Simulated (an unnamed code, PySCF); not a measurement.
# CHNO: results and run times by method

CHNO has 4 atoms, and is taken here with a charge of +1 and with spin multiplicity 2. A run at the CCSD(T)/ma-def2-TZVP level (111 basis functions) took 4.0 min in PySCF, on 1 thread of an Arm Neoverse V1.

Neighbour distances: C–O 1.16 Å, C–N 1.21 Å, N–H 1.01 Å. Single points, computed with PySCF 2.14.0 (with in-house routines). Settings: ma-def2-TZVP (111 functions); unrestricted.

| Method | Energy (hartree) | Correlation energy (hartree) | Wall time | Hardware | Notes |
| --- | --- | --- | --- | --- | --- |
| BP86-D3(BJ) | −168.33661 | – | 7.1 s | 1 thread, Arm Neoverse V2 | density fitting |
| PBE-D3(BJ) | −168.15234 | – | 7.6 s | 1 thread, Arm Neoverse V2 | density fitting |
| TPSS-D3(BJ) | −168.36075 | – | 22 s | 1 thread, Arm Neoverse V2 | density fitting |
| HF | −167.45750 | – | 0.50 s | 1 thread, Arm Neoverse V2 | density fitting |
| PBE0-D3(BJ) | −168.14203 | – | 5.5 s | 1 thread, Arm Neoverse V2 | density fitting |
| MP2 | −167.95767 | −0.50008 | 3.7 s | 1 thread, Arm Neoverse V1 | 3 frozen orbitals |
| CCSD(T) | −168.00975 | −0.55216 | 4.0 min | 1 thread, Arm Neoverse V1 | 3 frozen orbitals |

On like hardware and at like settings, PBE0-D3(BJ) took about 0.73 times as long as PBE-D3(BJ). A ratio under one can come from fewer iterations or a quieter host. No ratio to PBE-D3(BJ) is drawn for TPSS-D3(BJ), MP2 or CCSD(T), since the runs differ in hardware or settings. ⟨S²⟩ of the unrestricted determinant reaches 0.92, against 0.75 for a pure spin state. MP2 gives 91 % of the correlation energy of CCSD(T). The T1 diagnostic reaches 0.052, so coupled cluster is less dependable here than usual.

Neighbour distances at the start: C–O 1.13 Å, C–N 1.26 Å, N–H 1.03 Å. Geometry optimisations, run with the unnamed code. Settings: def2-TZVPP (107 functions); unrestricted. Each one ran with 2 threads of an Intel Xeon at 2.5 GHz (Skylake/Cascade Lake).

| Method | Energy (hartree) | Notes |
| --- | --- | --- |
| PBE-D4 | −168.15564 |  |
| r²SCAN-D4 | −168.25102 |  |
| B3LYP-D4 | −168.33447 |  |
| B2PLYP | −168.21506 | 3 frozen orbitals |

No ratio to PBE-D4 is drawn for r²SCAN-D4, B3LYP-D4 or B2PLYP, because of possibly different numbers of steps.

The B2PLYP/def2-TZVPP run was launched with `dft run input.yaml --threads 2 --pin off --max-ram 5120MiB --backend cpu --events-out ev --progress --plain --runs-dir out`.

Times are wall-clock times, each measured once on a shared host, where other jobs can slow it. Results belong to these settings; their convergence is not shown here.
